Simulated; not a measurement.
The cost of calculations on CdZnSe2

The system is a crystal of composition CdZnSe2. A run at the r²SCAN level (8 atoms, 6×6×6 k mesh) needed 21 s, on 2 threads of an AMD EPYC 7R13 (Zen 3). Every run below took under five minutes.

Cell: 8 atoms, space group I4_1/amd, edges of 6.720 Å, angles of 131.2°, 131.2° and 71.4°, 20.99 Å³ per atom. Single points with forces, stress and bands on a path, computed with an electronic-structure code. Settings: a 6×6×6 k mesh; no spin polarisation. Hardware for each run: 2 threads of an AMD EPYC 7R13 (Zen 3).

Method  Basis        Gap (eV)  Pressure (GPa)  Largest force (eV/Å)  Wall time  Notes
PBE     PAW, 420 eV  none      1.9             0.008                 16 s
r²SCAN  PAW, 500 eV  none      0.0             0.003                 21 s       also fields on a grid

No ratio is drawn from the two times, since the runs differ in settings.

Starting cell: 8 atoms, space group I4_1/amd, edges of 6.792 Å, angles of 131.4°, 131.4° and 71.2°, 21.58 Å³ per atom. Relaxation of cell and atoms, computed with an electronic-structure code. Settings: plane waves to 500 eV with PAW; a 6×6×6 k mesh; no spin polarisation. r²SCAN took 86 s on 2 threads of an AMD EPYC 7R13 (Zen 3). Result: relaxed volume 20.99 Å³/atom, no gap.

The r²SCAN (single point) run was launched with:
    dft run input.yaml --threads 2 --pin off --max-ram 18432MiB --backend cpu --events-out ev --progress --plain --runs-dir out

Times are wall-clock times, each measured once on a shared host, where other jobs can slow it. The times of the program are those of a development build of December 2026. Results belong to these settings; their convergence is not shown here.
